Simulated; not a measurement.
# CuSi2NH6 at 2 levels of theory: results, times and hardware

CuSi2NH6 has 10 atoms, and is taken here with a charge of +1 and with spin multiplicity 2. A run at the PBE0/def2-TZVPD level (225 basis functions) needed 19 s, on 2 threads of an Intel Xeon Platinum 8488C (Sapphire Rapids). Every run below took under a minute.

Neighbour distances: Cu–Si 3.01 Å, Cu–N 1.83 Å, Si–N 1.72 Å, Si–H 1.50 Å. Single point, computed with an electronic-structure code. Settings: def2-TZVPD (225 functions); unrestricted. PBE0 took 19 s on 2 threads of an Intel Xeon Platinum 8488C (Sapphire Rapids). Result: energy −2277.06708 hartree.

Another geometry was used too. Neighbour distances: Cu–Si 3.00 Å, Cu–N 1.83 Å, Si–N 1.71 Å, Si–H 1.49 to 1.50 Å. Single point with forces, computed with an electronic-structure code. Settings: def2-TZVP (186 functions); unrestricted. r²SCAN-D3(BJ)-ATM took 13 s on 4 threads of an Arm Neoverse V2. Result: energy −2277.53298 hartree.

The PBE0/def2-TZVPD run was launched with `dft run input.yaml --threads 2 --pin off --max-ram 5220MiB --events-out events.jsonl --progress --plain --runs-dir runs`.

Times are wall-clock times, each measured once on a shared host, where other jobs can slow it. The program was a development build of December 2026, and later builds may differ in speed. Unless noted, its times include a search for a lower state from other starts. Results belong to these settings; their convergence is not shown here.
